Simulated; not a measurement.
# Timings for W2H: PBE, CCSD(T) and more

W2H has 3 atoms, and is taken here as neutral and with spin multiplicity 2. A run at the CCSD(T)/def2-TZVPP level (126 basis functions) needed 28 s, on 4 threads of an Arm Neoverse V1, building on an earlier run. Every run below took under a minute.

Neighbour distances: W–W 2.14 Å, W–H 1.72 Å. Single points, run with an electronic-structure code. Settings: unrestricted; core potential; started from an earlier run. Each run used 4 threads of an Arm Neoverse V1.

| Method | Basis | Energy (hartree) | Correlation energy (hartree) | Dipole (D) | Wall time | Notes |
| --- | --- | --- | --- | --- | --- | --- |
| PBE-D4 | def2-TZVP (86 functions) | −134.70815 | – | – | 1.4 s | no search from other starts |
| revPBE-D4 | def2-TZVP (86 functions) | −134.78456 | – | – | 1.4 s | no search from other starts |
| r²SCAN-D4 | def2-TZVP (86 functions) | −134.68490 | – | – | 3.7 s | no search from other starts |
| B3LYP-D4 | def2-TZVP (86 functions) | −134.65668 | – | – | 1.8 s | no search from other starts |
| LC-ωPBE | def2-TZVP (86 functions) | −134.57930 | – | – | 2.2 s | no search from other starts |
| PBE0-D4 | def2-TZVP (86 functions) | −134.58595 | – | 1.47 | 13 s | also forces |
| B2PLYP | def2-TZVP (86 functions) | −134.31131 | – | – | 2.4 s | no frozen orbitals; no search from other starts |
| MP2 | def2-TZVP (86 functions) | −133.84850 | −0.62426 | – | 0.60 s | no frozen orbitals; no search from other starts |
| RPA@PBE | def2-TZVP (86 functions) | −134.14153 | −1.05139 | – | 2.3 s | no frozen orbitals; no search from other starts |
| CCSD(T) | def2-TZVPD (95 functions) | −133.90724 | −0.68269 | – | 12 s | no frozen orbitals; no search from other starts |
| CCSD(T) | def2-TZVPP (126 functions) | −134.08026 | −0.85190 | – | 28 s | no frozen orbitals; no search from other starts |

No ratio to PBE-D4/def2-TZVP is drawn for the higher levels, because of different settings or a start from an earlier run. ⟨S²⟩ of the unrestricted determinant reaches 4.04, against 0.75 for a pure spin state. The T1 diagnostic reaches 0.084, so coupled cluster is less dependable here than usual.

The CCSD(T)/def2-TZVPP run was launched with `dft run in.yaml --threads 4 --pin off --events-out ev --progress --plain --max-ram 3916MiB`.

Each time is the wall time of a single run on a host shared with other jobs, which makes it rough. The times of the program are those of a development build of December 2026. Unless noted, its times include a search for a lower state from other starts. The results hold for the settings shown, and need not be converged.
